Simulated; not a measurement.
# How long does CCSD(T) take for C6H17AlS?

C6H17AlS has 25 atoms, and is taken here as neutral and with spin multiplicity 1. A run at the CCSD(T)/def2-TZVPP level finished in 29 s, on one NVIDIA H100 GPU and 4 threads of an AMD EPYC 7R13 (Zen 3).

Neighbour distances include: Al–S 2.61 Å, Al–C 1.99 Å, C–C 1.53 Å, S–H 1.35 Å. Single points, run with an electronic-structure code. Settings: def2-TZVPP. Each one ran with one NVIDIA H100 GPU and 4 threads of an AMD EPYC 7R13 (Zen 3).

| Method | Energy (hartree) | Dipole (D) | Wall time | Notes |
| --- | --- | --- | --- | --- |
| PBE-D4 | −878.97284 | 3.37 | 5.4 s | also forces |
| r²SCAN-D4 | −879.41192 | 3.48 | 7.8 s | also forces |
| B3LYP-D4 | −879.70733 | 3.46 | 5.6 s | also forces |
| PBE0-D4 | −879.07775 | 3.47 | 5.0 s | also forces |
| ωB97M-V | −879.42033 | 3.48 | 6.3 s | also forces |
| PBE-QIDH | −878.85760 | – | 7.0 s |  |
| MP2 | −878.01446 | – | 7.5 s |  |
| CCSD(T) | −878.17615 | – | 29 s |  |

No ratio to PBE-D4 is drawn for the higher levels, because of different settings or a GPU on a shared host.

Times are wall-clock times, each measured once on a host shared with other jobs, which makes it rough. Other jobs may have used the GPU too. The program was a development build of December 2026, and later builds may differ in speed. Unless noted, its times include a search for a lower state from other starts. The results hold for the settings shown, and need not be converged.
